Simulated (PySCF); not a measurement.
# C3H11FN2Si: results and run times by method

C3H11FN2Si (SMILES CN(C)[SiH](N)CF) has 18 atoms, and is taken here as neutral and with spin multiplicity 1. A run at the B3LYP/def2-SVP level (157 basis functions) took 9.0 s in PySCF, on 1 thread of an Arm Neoverse V1. Every run below took under a minute.

Neighbour distances include: Si–N 1.72 Å, Si–C 1.92 Å, C–F 1.39 Å, C–N 1.44 Å. NMR calculation, run with PySCF 2.14.0 (with in-house routines). Settings: pcSseg-1 (181 functions); density fitting; continuum solvent, dimethylsulfoxide. WP04 took 24 s on 1 thread of an Arm Neoverse V1. Result: mean C shielding 120.0 ppm, mean H shielding 29.26 ppm, HOMO–LUMO gap 6.81 eV.

The geometry is the same as above. Single point, run with PySCF 2.14.0 (with in-house routines). Settings: def2-SVP (157 functions); density fitting; continuum solvent, dimethylsulfoxide. B3LYP took 9.0 s on 1 thread of an Arm Neoverse V1. Result: energy −619.49153 hartree, HOMO–LUMO gap 7.16 eV, dipole 2.21 D.

Each time is the wall time of a single run on a host shared with other jobs, which makes it rough. Results belong to these settings; their convergence is not shown here.
